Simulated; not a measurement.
# How long does CAM-B3LYP take for C2H4FNOSi?

C2H4FNOSi has 10 atoms, and is taken here with a charge of −1 and with spin multiplicity 2. A run at the CAM-B3LYP-D3(BJ)-ATM/def2-TZVP level (216 basis functions) finished in 6.0 s, on 4 threads of an Intel Xeon 6975P-C (Granite Rapids).

Neighbour distances include: Si–F 1.59 Å, Si–N 1.73 Å, Si–C 1.89 Å, C–O 1.35 to 1.45 Å. Single point, computed with an electronic-structure code. Settings: def2-TZVP (216 functions); restricted open-shell. CAM-B3LYP-D3(BJ)-ATM took 6.0 s on 4 threads of an Intel Xeon 6975P-C (Granite Rapids). Result: energy −597.99180 hartree.

Another geometry was used too. Neighbour distances include: Si–F 2.01 Å, Si–N 1.77 Å, Si–C 2.03 to 2.29 Å, C–O 1.21 to 1.32 Å. The geometry need not be a minimum. Single point with forces, run with an electronic-structure code. Settings: def2-SVPD (162 functions); unrestricted. r²SCAN0-D3(BJ) took 4.8 s on 4 threads of an Intel Xeon 6975P-C (Granite Rapids). Result: energy −597.29161 hartree.

The CAM-B3LYP-D3(BJ)-ATM/def2-TZVP run was launched with `dft run in.yaml --threads 4 --pin off --events-out ev --progress --plain --max-ram 10444MiB`.

Each time is the wall time of a single run on a shared host, where other jobs can slow it. The times of the program are those of a development build of December 2026. Unless noted, its times include a search for a lower state from other starts. Results belong to these settings; their convergence is not shown here.
